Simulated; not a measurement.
# P4O6: results and run times by method

P4O6 (SMILES O1P2OP3OP1OP(O2)O3) has 10 atoms, and is taken here as neutral and with spin multiplicity 1. A run at the CCSD(T)/def2-TZVPP level (354 basis functions) took 12 s, on one NVIDIA H100 GPU and 2 threads of an AMD EPYC 7R13 (Zen 3). Every run below took under five minutes.

Neighbour distances: P–O 1.64 Å. Single points, computed with an electronic-structure code. Each one ran with one NVIDIA H100 GPU and 2 threads of an AMD EPYC 7R13 (Zen 3).

| Method | Basis | Energy (hartree) | Correlation energy (hartree) | HOMO–LUMO gap (eV) | Wall time | Notes |
| --- | --- | --- | --- | --- | --- | --- |
| LDA | def2-TZVPP (354 functions) | −1809.18101 | – | 4.45 | 2.2 s |  |
| BLYP-D4 | def2-TZVPP (354 functions) | −1817.29665 | – | 4.63 | 3.0 s |  |
| B97M-V | def2-TZVPP (354 functions) | −1816.81439 | – | 5.23 | 2.8 s |  |
| r²SCAN-D4 | def2-TZVPP (354 functions) | −1816.99743 | – | 5.04 | 3.3 s | also forces |
| BHLYP-D4 | def2-TZVPP (354 functions) | −1817.11797 | – | 9.11 | 2.1 s |  |
| HSE06-D4 | def2-TZVPP (354 functions) | −1816.28975 | – | 6.01 | 2.2 s |  |
| PBE0-D4 | def2-TZVPP (354 functions) | −1816.33612 | – | 6.79 | 2.1 s |  |
| PBE-QIDH | def2-TZVPP (354 functions) | −1815.91800 | – | – | 3.2 s | 26 frozen orbitals |
| MP2 | def2-QZVPP (622 functions) | −1814.84114 | −2.07947 | – | 4.5 s | 26 frozen orbitals |
| RPA@PBE | def2-TZVPP (354 functions) | −1815.47255 | −2.93742 | – | 5.0 s | 26 frozen orbitals |
| CCSD(T) | def2-TZVPP (354 functions) | −1814.72085 | −2.02370 | – | 12 s | 26 frozen orbitals |

No ratio to LDA/def2-TZVPP is drawn for the higher levels, because of different settings or a GPU on a shared host.

Neighbour distances at the start: P–O 1.69 Å. Geometry optimisations, computed with an electronic-structure code.

| Method | Basis | Energy (hartree) | Wall time | Hardware |
| --- | --- | --- | --- | --- |
| LDA | def2-SVP (156 functions) | −1808.07804 | 7.3 s | 4 threads, AMD EPYC 9B14 (Zen 4) |
| r²SCAN-D4 | def2-TZVP (334 functions) | −1816.99697 | 2.2 min | 4 threads, Intel Xeon at 2.5 GHz (Skylake/Cascade Lake) |
| B3LYP-D4 | def2-TZVP (334 functions) | −1817.39177 | 3.2 min | 4 threads, Intel Xeon at 2.5 GHz (Skylake/Cascade Lake) |

No ratio to LDA/def2-SVP is drawn for r²SCAN-D4/def2-TZVP or B3LYP-D4/def2-TZVP, since the runs differ in hardware and settings.

The CCSD(T)/def2-TZVPP run was launched with `dft run in.yaml --threads 2 --pin off --events-out ev --progress --plain --max-ram 22528MiB --backend cuda --devices 0, --max-vram 18GiB`.

Each time is the wall time of a single run on a host shared with other jobs, which makes it rough. Other jobs may have used the GPU too. The program was a development build of December 2026, and later builds may differ in speed. Unless noted, its times include a search for a lower state from other starts. Results belong to these settings; their convergence is not shown here.
